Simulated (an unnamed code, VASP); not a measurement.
# Timings for Al2BN3: PBE, HSE06 and more

The system is a crystal of composition Al2BN3. A run at the HSE06 level (6 atoms, 6×6×2 k mesh) finished in 23 s in the unnamed code, on 4 threads of an Intel Xeon Platinum 8259CL (Cascade Lake).

Cell: 6 atoms, space group P3m1, edges of 2.941, 2.941 and 7.180 Å, angles of 90°, 90° and 120°, 8.97 Å³ per atom. Single points with forces, stress and bands on a path, run with the unnamed code. Settings: no spin polarisation. Each one ran with 4 threads of an Intel Xeon Platinum 8259CL (Cascade Lake).
- PBE (plane waves to 420 eV with PAW; 12×12×4 mesh): 2.7 s; gap 3.13 eV, pressure 4.6 GPa, largest force 0.209 eV/Å
- r²SCAN (plane waves to 500 eV with PAW; 12×12×4 mesh): 4.4 s; gap 3.67 eV, pressure 0.0 GPa, largest force 0.004 eV/Å
- HSE06 (plane waves to 420 eV with PAW; 6×6×2 mesh; also fields on a grid): 23 s; gap 4.30 eV, pressure −1.6 GPa, largest force 0.163 eV/Å
- PBE0 (plane waves to 420 eV with PAW; 6×6×2 mesh; also fields on a grid): 22 s; gap 5.03 eV, pressure −1.7 GPa, largest force 0.155 eV/Å

No ratio to PBE is drawn for r²SCAN, HSE06 or PBE0, since the runs differ in settings.

Starting cell: 6 atoms, space group P3m1, edges of 2.959, 2.959 and 7.233 Å, angles of 90°, 90° and 120°, 9.14 Å³ per atom. Relaxation of cell and atoms, run with VASP 6.6.1. Settings: plane waves to 600 eV with PAW (Al, B, N); a 12×12×4 k mesh; no spin polarisation; r²SCAN. Result: relaxed volume 8.96 Å³/atom, gap 3.67 eV.

The HSE06 run was launched with `dft run input.yaml --threads 4 --pin off --max-ram 6451MiB --backend cpu --events-out ev --progress --plain --runs-dir out`.

Each time is the wall time of a single run on a shared host, where other jobs can slow it. The unnamed code was a development build of December 2026, and later builds may differ in speed. Gaps are read on the k mesh, which can miss the band edges. The results hold for the settings shown, and need not be converged.
